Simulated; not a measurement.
# Timings for C2H7FOSi: B97M-V and HSE06

C2H7FOSi has 12 atoms, and is taken here with a charge of +1 and with spin multiplicity 2. A run at the HSE06/def2-TZVP level (203 basis functions) needed 19 s, on 4 threads of an Arm Neoverse V2. Every run below took under five minutes.

Neighbour distances include: Si–C 1.88 Å, C–F 1.39 Å, C–O 1.38 Å, C–C 1.50 Å. Single points, computed with an electronic-structure code. Hardware for each run: 4 threads of an Arm Neoverse V2.
- B97M-V (x2c-TZVPPall, 264 functions; restricted open-shell): 78 s; energy −545.33869 hartree
- HSE06 (def2-TZVP, 203 functions; unrestricted; also forces): 19 s; energy −544.27676 hartree

No cost ratio is given, since the runs differ in settings.

The HSE06/def2-TZVP run was launched with `dft run in.yaml --threads 4 --pin off --events-out ev --progress --plain --max-ram 10444MiB`.

Each time is the wall time of a single run on a shared host, where other jobs can slow it. The program was a development build of December 2026, and later builds may differ in speed. Unless noted, its times include a search for a lower state from other starts. Results belong to these settings; their convergence is not shown here.
